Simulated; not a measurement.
# C3H2F2S at 11 levels of theory: results, times and hardware

C3H2F2S (SMILES FC1=CC(F)S1) has 8 atoms, and is taken here as neutral and with spin multiplicity 1. A run at the CCSD(T)/def2-TZVPP level (225 basis functions) finished in 32 s, on 4 threads of an Intel Xeon 6975P-C (Granite Rapids). Every run below took under a minute.

Neighbour distances: C–S 1.76 to 1.87 Å, C–F 1.31 to 1.36 Å, C–C 1.33 to 1.49 Å, C–H 1.08 to 1.09 Å. Single points, computed with an electronic-structure code. Hardware for each run: 4 threads of an Intel Xeon 6975P-C (Granite Rapids).

| Method | Basis | Energy (hartree) | Correlation energy (hartree) | HOMO–LUMO gap (eV) | Dipole (D) | Wall time | Notes |
| --- | --- | --- | --- | --- | --- | --- | --- |
| LDA | def2-TZVPP (225 functions) | −709.80686 | – | 3.82 | – | 0.70 s |  |
| revPBE-D4 | def2-TZVPP (225 functions) | −713.33817 | – | 3.90 | – | 1.1 s |  |
| B97M-V | def2-TZVPP (225 functions) | −713.31236 | – | 4.40 | – | 3.2 s |  |
| r²SCAN-D4 | def2-TZVPP (225 functions) | −713.30807 | – | 4.27 | 1.52 | 2.0 s | also forces |
| BHLYP-D4 | def2-TZVPP (225 functions) | −713.33604 | – | 8.17 | – | 1.5 s |  |
| HSE06-D4 | def2-TZVPP (225 functions) | −713.00248 | – | 5.27 | – | 1.6 s |  |
| PBE0-D4 | def2-TZVPP (225 functions) | −713.02410 | – | 6.06 | – | 1.5 s |  |
| PBE-QIDH | def2-TZVPP (225 functions) | −712.88407 | – | – | – | 2.8 s | 10 frozen orbitals |
| MP2 | def2-QZVPP (415 functions) | −712.49928 | −1.22870 | – | – | 11 s | 10 frozen orbitals |
| RPA@PBE | def2-TZVPP (225 functions) | −712.92952 | −1.75801 | – | – | 2.5 s | 10 frozen orbitals |
| CCSD(T) | def2-TZVPP (225 functions) | −712.45348 | −1.20758 | – | – | 32 s | 10 frozen orbitals |

With matching settings and hardware, PBE-QIDH/def2-TZVPP took about 2.6 times as long as revPBE-D4/def2-TZVPP, RPA@PBE/def2-TZVPP about 2.4 times and CCSD(T)/def2-TZVPP about 30 times. No ratio to revPBE-D4/def2-TZVPP is drawn for r²SCAN-D4/def2-TZVPP or MP2/def2-QZVPP, since the runs differ in settings.

The CCSD(T)/def2-TZVPP run was launched with `dft run in.yaml --threads 4 --pin off --events-out ev --progress --plain --max-ram 10444MiB`.

Times are wall-clock times, each measured once on a host shared with other jobs, which makes it rough. The program was a development build of December 2026, and later builds may differ in speed. Unless noted, its times include a search for a lower state from other starts. The results hold for the settings shown, and need not be converged.
